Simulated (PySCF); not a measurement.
# The cost of calculations on C6H6O

C6H6O (SMILES O=CC#CC1CC1) has 13 atoms, and is taken here as neutral and with spin multiplicity 1. A TDDFT calculation at the PBE0/def2-SVPD level (191 basis functions) finished in 22 s in PySCF, on 1 thread of an Arm Neoverse V2. Every run below took under a minute.

Neighbour distances: C–O 1.20 Å, C–C 1.21 to 1.51 Å, C–H 1.08 to 1.11 Å. TDDFT calculation with polarisability, computed with PySCF 2.14.0 (with in-house routines). Settings: def2-SVPD (191 functions); density fitting; continuum solvent, dimethylsulfoxide. PBE0 (6 singlets and 5 triplets; Tamm–Dancoff) took 22 s on 1 thread of an Arm Neoverse V2. Result: lowest singlet excitation 4.08 eV, HOMO–LUMO gap 5.91 eV.

Another geometry was used too. Neighbour distances: C–O 1.21 Å, C–C 1.22 to 1.52 Å, C–H 1.09 to 1.12 Å. TDDFT calculation with polarisability, run with PySCF 2.14.0 (with in-house routines). Settings: def2-SVPD (191 functions); density fitting; continuum solvent, chloroform. CAM-B3LYP (6 singlets) took 43 s on 1 thread of an AMD EPYC. Result: lowest singlet excitation 4.12 eV, HOMO–LUMO gap 8.26 eV.

Times are wall-clock times, each measured once on a host shared with other jobs, which makes it rough. The results hold for the settings shown, and need not be converged.
